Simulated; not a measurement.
# Timings for C2H3FN: PBE, CCSD(T) and more

C2H3FN (SMILES CC#N.[F-]) has 7 atoms, and is taken here with a charge of −1 and with spin multiplicity 1. A run at the CCSD(T)/def2-TZVPPD level (202 basis functions) took 16 s, on 4 threads of an Arm Neoverse V1. Every run below took under a minute.

Neighbour distances: C–N 1.16 Å, C–C 1.43 Å, C–H 1.09 to 1.25 Å. No bond of normal length joins F and C2H3N, which come within 1.32 Å. Single points, computed with an electronic-structure code. Each run used 4 threads of an Arm Neoverse V1.

| Method | Basis | Energy (hartree) | Correlation energy (hartree) | HOMO–LUMO gap (eV) | Wall time | Notes |
| --- | --- | --- | --- | --- | --- | --- |
| PBE-D4 | def2-TZVPPD (202 functions) | −232.48911 | – | – | 1.1 s |  |
| revPBE-D4 | def2-TZVPPD (202 functions) | −232.68941 | – | – | 1.1 s |  |
| B97M-V | def2-TZVPPD (202 functions) | −232.69152 | – | – | 4.3 s |  |
| r²SCAN-D4 | def2-TZVPPD (202 functions) | −232.62074 | – | – | 2.3 s |  |
| HF | STO-3G (23 functions) | −228.04958 | – | – | 0.10 s |  |
| HSE06-D4 | def2-TZVPPD (202 functions) | −232.47289 | – | – | 1.6 s |  |
| PBE0-D4 | def2-TZVPPD (202 functions) | −232.48454 | – | 5.97 | 1.4 s |  |
| ωB97M-V | def2-TZVPPD (202 functions) | −232.66121 | – | – | 4.2 s |  |
| B2PLYP | def2-TZVPPD (202 functions) | −232.58163 | – | – | 2.7 s | 4 frozen orbitals |
| MP2 | def2-QZVPPD (354 functions) | −232.33877 | −0.86830 | – | 9.0 s | 4 frozen orbitals |
| CCSD(T) | def2-TZVPPD (202 functions) | −232.31661 | −0.85500 | – | 16 s | 4 frozen orbitals |

On like hardware and at like settings, ωB97M-V/def2-TZVPPD took about 3.6 times as long as PBE-D4/def2-TZVPPD, B2PLYP/def2-TZVPPD about 2.4 times and CCSD(T)/def2-TZVPPD about 13 times. No ratio to PBE-D4/def2-TZVPPD is drawn for MP2/def2-QZVPPD, since the runs differ in settings.

The CCSD(T)/def2-TZVPPD run was launched with `dft run in.yaml --threads 4 --pin off --events-out ev --progress --plain --max-ram 9574MiB`.

Each time is the wall time of a single run on a shared host, where other jobs can slow it. The program was a development build of December 2026, and later builds may differ in speed. Unless noted, its times include a search for a lower state from other starts. Results belong to these settings; their convergence is not shown here.
